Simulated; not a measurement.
# What HF and r²SCAN cost for CHCaFS

CHCaFS has 5 atoms, and is taken here as neutral and with spin multiplicity 1. A run at the r²SCAN-D4/def2-SVP level (75 basis functions) took 2.4 s, on 1 thread of an Arm Neoverse V1. Every run below took under ten seconds.

Neighbour distances include: Ca–S 2.97 Å, Ca–F 1.87 Å, Ca–C 2.43 Å, C–S 1.51 Å. Single points, computed with an electronic-structure code. Hardware for each run: 1 thread of an Arm Neoverse V1.
- r²SCAN-D4 (def2-SVP, 75 functions; no search from other starts): 2.4 s; energy −1213.82519 hartree
- HF (STO-3G, 33 functions): 0.22 s; energy −1198.87600 hartree

No cost ratio is given, since the runs differ in settings.

The r²SCAN-D4/def2-SVP run was launched with `dft run input.yaml --threads 1 --pin off --max-ram 2610MiB --events-out events.jsonl --progress --plain --runs-dir runs`.

Times are wall-clock times, each measured once on a shared host, where other jobs can slow it. The program was a development build of December 2026, and later builds may differ in speed. Unless noted, its times include a search for a lower state from other starts. The results hold for the settings shown, and need not be converged.
